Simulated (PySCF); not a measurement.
# What BP86 and PBE0 cost for C7H7Cl

C7H7Cl (SMILES C#CC=CCC=CCl) has 15 atoms, and is taken here as neutral and with spin multiplicity 1. An NMR calculation at the PBE0/pcSseg-1 level (178 basis functions) needed 21 s in PySCF, on 1 thread of an Arm Neoverse V1.

Neighbour distances: C–Cl 1.72 Å, C–C 1.20 to 1.50 Å, C–H 1.05 to 1.09 Å. NMR calculations, run with PySCF 2.14.0 (with in-house routines). Settings: pcSseg-1 (178 functions); density fitting. Hardware for each run: 1 thread of an Arm Neoverse V1.

| Method | Mean C shielding (ppm) | Mean H shielding (ppm) | HOMO–LUMO gap (eV) | Wall time | Notes |
| --- | --- | --- | --- | --- | --- |
| BP86 | 74.8 | 27.05 | 3.97 | 30 s |  |
| PBE0 | 78.4 | 27.05 | 5.94 | 21 s | also field gradients |

No ratio is drawn from the two times, since the runs differ in settings.

Each time is the wall time of a single run on a host shared with other jobs, which makes it rough. The results hold for the settings shown, and need not be converged.
